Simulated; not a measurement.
# SnGeH6O: results and run times by method

SnGeH6O has 9 atoms, and is taken here as neutral and with spin multiplicity 1. A run at the r²SCAN-D4/def2-SVP level (102 basis functions) took 0.96 s, on 2 threads of an Intel Xeon 6975P-C (Granite Rapids). Every run below took under ten seconds.

Neighbour distances: Ge–O 1.77 Å, Sn–H 1.81 Å, Ge–H 1.48 to 1.50 Å, O–H 0.96 Å. No bond of normal length joins GeH4O and SnH2, which come within 2.57 Å. Single points, run with an electronic-structure code. Each one ran with 2 threads of an Intel Xeon 6975P-C (Granite Rapids).
- r²SCAN-D4 (def2-SVP, 102 functions; no search from other starts; core potential): 0.96 s; energy −2369.81698 hartree, HOMO–LUMO gap 3.12 eV
- HF (STO-3G, 56 functions): 0.36 s; energy −8092.33540 hartree

No cost ratio is given, since the runs differ in settings.

The r²SCAN-D4/def2-SVP run was launched with `dft run input.yaml --threads 2 --pin off --max-ram 4350MiB --events-out events.jsonl --progress --plain --runs-dir runs`.

Each time is the wall time of a single run on a shared host, where other jobs can slow it. The program was a development build of December 2026, and later builds may differ in speed. Unless noted, its times include a search for a lower state from other starts. The results hold for the settings shown, and need not be converged.
